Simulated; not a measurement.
# How long does PBE0 take for SiNH3OF?

SiNH3OF (SMILES N[SiH]([O-])F) has 7 atoms, and is taken here with a charge of −1 and with spin multiplicity 3, which need not be its ground state. A run at the PBE0/def2-TZVPD level (187 basis functions) took 11 s, on 2 threads of an AMD EPYC 9R45 (Zen 5). Every run below took under a minute.

Neighbour distances include: Si–F 1.70 Å, Si–O 1.57 Å, Si–N 1.78 Å, Si–H 1.51 Å. Single point, computed with an electronic-structure code. Settings: def2-TZVPD (187 functions); unrestricted. PBE0 took 11 s on 2 threads of an AMD EPYC 9R45 (Zen 5). Result: energy −520.87538 hartree.

Another geometry was used too. Neighbour distances include: Si–F 1.68 Å, Si–O 1.53 Å, Si–N 1.77 Å, Si–H 1.48 Å. Single point, computed with an electronic-structure code. Settings: def2-SVPD (114 functions); unrestricted; no search from other starts. r²SCAN-D4 took 1.5 s on 2 threads of an AMD EPYC 9R45 (Zen 5). Result: energy −520.70967 hartree.

The PBE0/def2-TZVPD run was launched with `dft run input.yaml --threads 2 --pin off --max-ram 4350MiB --events-out events.jsonl --progress --plain --runs-dir runs`.

Times are wall-clock times, each measured once on a host shared with other jobs, which makes it rough. The program was a development build of December 2026, and later builds may differ in speed. Unless noted, its times include a search for a lower state from other starts. The results hold for the settings shown, and need not be converged.
